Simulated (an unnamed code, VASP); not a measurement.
# Timings for InSi15C16: PBE, HSE06 and more

The system is a supercell of composition InSi15C16 with a charge of −1 per cell. A run at the HSE06 level (32 atoms, 1×1×1 shifted k mesh) finished in 4.2 min in VASP, with 1 MPI rank on an Intel Xeon.

Cell: 32 atoms, edges of 7.586 Å, angles of 109.5°, 10.50 Å³ per atom. Single points with forces and stress, computed with VASP 6.6.1. Settings: no spin polarisation.

| Method | Basis | k mesh | Largest force (eV/Å) | Wall time | Hardware | Notes |
| --- | --- | --- | --- | --- | --- | --- |
| PBE | PAW (C, In_d, Si), 520 eV | 1×1×1 | 0.387 | 47 s | 1 MPI rank, AMD EPYC (Zen 5) |  |
| r²SCAN | PAW (C, In_d, Si), 580 eV | 1×1×1 shifted | 0.083 | 4.8 min | 1 MPI rank, Intel Xeon | symmetry off |
| HSE06 | PAW (C, In_d, Si), 520 eV | 1×1×1 shifted | 0.052 | 4.2 min | 1 MPI rank, Intel Xeon | PRECFOCK = Fast; symmetry off |

No ratio to PBE is drawn for r²SCAN or HSE06, since the runs differ in hardware and settings. The times of r²SCAN and HSE06 include a first step with PBE, which took 84 s and 59 s.

The cell is the same as above. Single points with forces, run with the unnamed code. Settings: a 1×1×1 shifted k mesh; no spin polarisation. Each run used one NVIDIA H100 GPU and 2 threads of an AMD EPYC 7R13 (Zen 3).

| Method | Basis | Gap (eV) | Largest force (eV/Å) |
| --- | --- | --- | --- |
| LDA | PAW, 420 eV | 3.40 | 0.146 |
| r²SCAN | PAW, 500 eV | 3.89 | 0.076 |

Each step of the HSE06 run was launched with `mpirun -np 1 vasp_std > vasp.out`.

Times are wall-clock times, each measured once on a shared host, where other jobs can slow it. The unnamed code was a development build of December 2026. Gaps lie between the cell's highest filled and lowest empty level on the k mesh. The 1×1×1 mesh is coarse, and a denser one would cost more. The results hold for the settings shown, and need not be converged.
